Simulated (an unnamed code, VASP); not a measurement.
# The cost of calculations on Ti2Si

The system is a crystal of composition Ti2Si. A relaxation of cell and atoms at the r²SCAN level (3 atoms, 6×6×6 k mesh) took 32 s in the unnamed code, on 1 thread of a virtual AMD Turin (Zen 5).

Starting cell: 3 atoms, space group R-3m, edges of 5.441 Å, angles of 34.9°, 15.66 Å³ per atom. Relaxation of cell and atoms, computed with the unnamed code. Settings: plane waves to 500 eV with PAW; a 6×6×6 k mesh; no spin polarisation. r²SCAN took 32 s on 1 thread of a virtual AMD Turin (Zen 5). Result: relaxed volume 17.36 Å³/atom, no gap.

Starting cell: 3 atoms, space group R-3m, edges of 5.139 Å, angles of 39.9°, 16.80 Å³ per atom. Relaxation of cell and atoms, computed with VASP 6.6.1. Settings: plane waves to 600 eV with PAW (Si, Ti_sv); a 12×12×12 k mesh; no spin polarisation; PBEsol. Result: relaxed volume 16.87 Å³/atom, no gap.

The r²SCAN run was launched with `dft run input.yaml --threads 1 --pin off --max-ram 2560MiB --backend cpu --events-out ev --progress --plain --runs-dir out`.

Times are wall-clock times, each measured once on a shared host, where other jobs can slow it. The times of the unnamed code are those of a development build of December 2026. The results hold for the settings shown, and need not be converged.
